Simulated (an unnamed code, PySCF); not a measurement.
# How long does PBE0 take for C4H5F3O2?

C4H5F3O2 (SMILES COC=COC(F)(F)F) has 14 atoms, and is taken here as neutral and with spin multiplicity 1. A TDDFT calculation at the PBE0/def2-SVPD level (235 basis functions) needed 44 s in PySCF, on 1 thread of an Arm Neoverse V1.

Neighbour distances: C–F 1.33 to 1.35 Å, C–O 1.31 to 1.42 Å, C–C 1.33 Å, C–H 1.08 to 1.09 Å. Single points, computed with the unnamed code. Hardware for each run: 4 threads of an Arm Neoverse V1.

| Method | Basis | Energy (hartree) | Notes |
| --- | --- | --- | --- |
| r²SCAN-D4 | def2-SVP (151 functions) | −604.63114 | no search from other starts |
| HF | STO-3G (50 functions) | −594.29724 |  |

Neighbour distances: C–F 1.33 to 1.35 Å, C–O 1.31 to 1.42 Å, C–C 1.33 Å, C–H 1.08 to 1.09 Å. TDDFT calculation with polarisability, run with PySCF 2.14.0 (with in-house routines). Settings: def2-SVPD (235 functions); density fitting. PBE0 (6 singlets and 2 triplets) took 44 s on 1 thread of an Arm Neoverse V1. Result: lowest singlet excitation 6.12 eV, HOMO–LUMO gap 7.43 eV.

The r²SCAN-D4/def2-SVP run was launched with `dft run input.yaml --threads 4 --pin off --max-ram 7830MiB --events-out events.jsonl --progress --plain --runs-dir runs`.

Each time is the wall time of a single run on a shared host, where other jobs can slow it. The unnamed code was a development build of December 2026. Results belong to these settings; their convergence is not shown here.
